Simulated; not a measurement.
# ZnGa15N15O at 2 levels of theory: results, times and hardware

The system is a periodic cell of composition ZnGa15N15O. A run at the HSE06 level (96 atoms, 1×1×1 k mesh) needed 50 s, on one NVIDIA GB300 GPU and 8 threads of an Arm Neoverse V2. Every run below took under a minute.

Cell: 96 atoms, space group P1, edges of 9.508, 11.086 and 10.400 Å, angles of 90°, 11.42 Å³ per atom. Single point with forces, populations and analysis of states, computed with an electronic-structure code. Settings: plane waves to 420 eV with PAW; a 1×1×1 k mesh; no spin polarisation. HSE06 took 50 s on one NVIDIA GB300 GPU and 8 threads of an Arm Neoverse V2. Result: gap 2.77 eV, largest force 0.326 eV/Å.

Starting cell: 96 atoms, space group P1, edges of 9.557, 11.035 and 10.375 Å, angles of 90°, 11.40 Å³ per atom. Relaxation of the atoms and part of the cell, computed with an electronic-structure code. Further output: populations. Settings: plane waves to 420 eV with PAW; a 1×1×1 shifted k mesh; no spin polarisation. PBEsol took 9.5 s on one NVIDIA GB300 GPU and 8 threads of an Arm Neoverse V2. Result: relaxed volume 11.42 Å³/atom, gap 3.20 eV.

Each time is the wall time of a single run on a shared host, where other jobs can slow it. Other jobs may have used the GPU too. The program was a development build of December 2026, and later builds may differ in speed. Gaps are read on the k mesh, which can miss the band edges. Results belong to these settings; their convergence is not shown here.
